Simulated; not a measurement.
CaAu at 2 levels of theory: results, times and hardware

The system is a crystal of composition CaAu. A relaxation of cell and atoms at the r²SCAN level (4 atoms, 12×12×10 k mesh) needed 5.8 min, on 1 thread of an Arm Neoverse V2.

Starting cell: 4 atoms, space group Cmcm, edges of 5.923, 5.923 and 4.549 Å, angles of 90°, 90° and 140.7°, 25.28 Å³ per atom. Relaxations of cell and atoms, computed with an electronic-structure code. Settings: a 12×12×10 k mesh; no spin polarisation. Hardware for each run: 1 thread of an Arm Neoverse V2.

Method  Basis        Relaxed volume (Å³/atom)  Gap (eV)  Wall time  Notes
PBE     PAW, 420 eV  25.81                     none      3.6 min    also fields on a grid
r²SCAN  PAW, 500 eV  25.22                     none      5.8 min

No ratio is drawn from the two times, since the runs differ in settings.

The r²SCAN run was launched with:
    dft run input.yaml --threads 1 --pin off --max-ram 2560MiB --backend cpu --events-out ev --progress --plain --runs-dir out

Each time is the wall time of a single run on a shared host, where other jobs can slow it. The program was a development build of December 2026, and later builds may differ in speed. Results belong to these settings; their convergence is not shown here.
